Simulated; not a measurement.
# The cost of calculations on Ga2PF3

Ga2PF3 has 6 atoms, and is taken here with a charge of −1 and with spin multiplicity 2. A run at the PBE0-D4/def2-TZVPD level (271 basis functions) needed 28 s, on 4 threads of an Arm Neoverse V1. Every run below took under a minute.

Neighbour distances: Ga–Ga 2.73 Å, Ga–P 2.23 Å, Ga–F 1.75 to 1.99 Å. Single points, run with an electronic-structure code. Settings: def2-TZVPD (271 functions); unrestricted; no search from other starts. Hardware for each run: 4 threads of an Arm Neoverse V1.

| Method | Energy (hartree) | Wall time | Notes |
| --- | --- | --- | --- |
| PBE-D4 | −4489.95090 | 9.0 s | started from an earlier run |
| BHLYP-D4 | −4490.78764 | 27 s | started from an earlier run |
| PBE0-D4 | −4490.03665 | 28 s |  |

No ratio to PBE-D4 is drawn for BHLYP-D4 or PBE0-D4, because of different settings or a start from an earlier run. The highest filled level lies above zero in at least one run, where the extra charge is then held only by the finite basis.

The PBE0-D4 run was launched with `dft run in.yaml --threads 4 --pin off --events-out ev --progress --plain --max-ram 4787MiB`.

Times are wall-clock times, each measured once on a host shared with other jobs, which makes it rough. The program was a development build of December 2026, and later builds may differ in speed. Results belong to these settings; their convergence is not shown here.
